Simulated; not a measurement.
# How long does RPA@PBE take for TeSe4?

TeSe4 has 5 atoms, and is taken here with a charge of −1 and with spin multiplicity 2. A run at the RPA@PBE/def2-TZVPD level (287 basis functions) finished in 23 s, on 4 threads of an Arm Neoverse V2, building on an earlier run. Every run below took under a minute.

Neighbour distances: Te–Se 2.46 to 2.57 Å, Se–Se 2.28 to 2.38 Å. Single points, computed with an electronic-structure code. Settings: def2-TZVPD (287 functions); unrestricted; no search from other starts; core potential; started from an earlier run. Each run used 4 threads of an Arm Neoverse V2.

| Method | Energy (hartree) | Correlation energy (hartree) | Wall time | Notes |
| --- | --- | --- | --- | --- |
| PBE-D4 | −9873.00677 | – | 11 s | also forces |
| r²SCAN-D4 | −9874.48857 | – | 23 s |  |
| HF | −9866.50643 | – | 28 s |  |
| LC-ωPBE | −9873.09095 | – | 38 s |  |
| PBE0-D4 | −9873.30774 | – | 23 s |  |
| B2PLYP | −9872.72766 | – | 34 s | 40 frozen orbitals |
| MP2 | −9868.04995 | −1.54352 | 36 s | 40 frozen orbitals |
| RPA@PBE | −9868.58896 | −2.18785 | 23 s | 40 frozen orbitals |

No ratio to PBE-D4 is drawn for the higher levels, since the runs differ in settings.

The RPA@PBE run was launched with `dft run in.yaml --threads 4 --pin off --events-out ev --progress --plain --max-ram 4787MiB`.

Each time is the wall time of a single run on a shared host, where other jobs can slow it. The times of the program are those of a development build of December 2026. Results belong to these settings; their convergence is not shown here.
